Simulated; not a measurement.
The cost of calculations on Pb4O4

Pb4O4 has 8 atoms, and is taken here with a charge of +1 and with spin multiplicity 2. A run at the HSE06-D4/def2-SVP level (160 basis functions) finished in 12 s, on 4 threads of an Arm Neoverse V2, building on an earlier run.

Neighbour distances: Pb–Pb 3.41 Å, Pb–O 2.24 Å. Single points, computed with an electronic-structure code. Settings: def2-SVP (160 functions); unrestricted; no search from other starts; core potential. Each run used 4 threads of an Arm Neoverse V2.

Method    Energy (hartree)  Wall time  Notes
PBE-D4    −1071.97303       14 s       started from an earlier run
HSE06-D4  −1071.77739       12 s       started from an earlier run
PBE0-D4   −1071.79336       22 s

No ratio to PBE-D4 is drawn for HSE06-D4 or PBE0-D4, because of different settings or a start from an earlier run.

The HSE06-D4 run was launched with:
    dft run in.yaml --threads 4 --pin off --events-out ev --progress --plain --max-ram 4787MiB

Each time is the wall time of a single run on a shared host, where other jobs can slow it. The times of the program are those of a development build of December 2026. Results belong to these settings; their convergence is not shown here.
